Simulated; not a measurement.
# How long does revPBE0 take for MgZn2?

MgZn2 has 3 atoms, and is taken here with a charge of +1 and with spin multiplicity 4, which need not be its ground state. A run at the revPBE0/pcseg-2 level (131 basis functions) needed 3.5 s, on 4 threads of an Arm Neoverse V1.

Neighbour distances: Zn–Zn 2.67 Å, Mg–Zn 2.80 Å. Single point, computed with an electronic-structure code. Settings: pcseg-2 (131 functions); unrestricted; no search from other starts; scalar-relativistic. revPBE0 took 3.5 s on 4 threads of an Arm Neoverse V1. Result: energy −3785.04802 hartree.

The starting geometry is the same as above. Geometry optimisation, computed with an electronic-structure code. Settings: def2-TZVP (128 functions); unrestricted; no search from other starts. PBE took 11 s on 4 threads of an Arm Neoverse V1. Result: energy −3757.87374 hartree.

The revPBE0/pcseg-2 run was launched with `dft run in.yaml --threads 4 --pin off --events-out ev --progress --plain --max-ram 3916MiB`.

Each time is the wall time of a single run on a shared host, where other jobs can slow it. The program was a development build of December 2026, and later builds may differ in speed. Results belong to these settings; their convergence is not shown here.
